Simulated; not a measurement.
# How long does CCSD(T) take for C2H2Ge?

C2H2Ge (SMILES [CH]1=[Ge]=[CH]1) has 5 atoms, and is taken here as neutral and with spin multiplicity 1. A run at the CCSD(T)/def2-TZVPP level (138 basis functions) took 5.7 s, on 2 threads of an Arm Neoverse V2. Every run below took under ten seconds.

Neighbour distances: Ge–C 1.93 Å, C–C 1.33 Å, C–H 1.09 Å. Single points, run with an electronic-structure code. Hardware for each run: 2 threads of an Arm Neoverse V2.

| Method | Basis | Energy (hartree) | Correlation energy (hartree) | HOMO–LUMO gap (eV) | Dipole (D) | Wall time | Notes |
| --- | --- | --- | --- | --- | --- | --- | --- |
| PBE0 | def2-TZVPD (146 functions) | −2154.00915 | – | 5.23 | 0.64 | 2.6 s | also forces |
| CCSD(T) | def2-TZVPP (138 functions) | −2152.79408 | −0.57600 | – | – | 5.7 s | 11 frozen orbitals |

No cost ratio is given, since the runs differ in settings.

Another geometry was used too. Neighbour distances: Ge–C 1.89 to 2.29 Å, C–C 1.34 Å, C–H 1.08 to 1.11 Å. Single point, run with an electronic-structure code. Settings: def2-SVP (70 functions); no search from other starts. r²SCAN-D4 took 0.80 s on 2 threads of an Arm Neoverse V2. Result: energy −2153.91984 hartree.

The CCSD(T)/def2-TZVPP run was launched with `dft run input.yaml --threads 2 --pin off --max-ram 4350MiB --events-out events.jsonl --progress --plain --runs-dir runs`.

Times are wall-clock times, each measured once on a shared host, where other jobs can slow it. The program was a development build of December 2026, and later builds may differ in speed. Unless noted, its times include a search for a lower state from other starts. The results hold for the settings shown, and need not be converged.
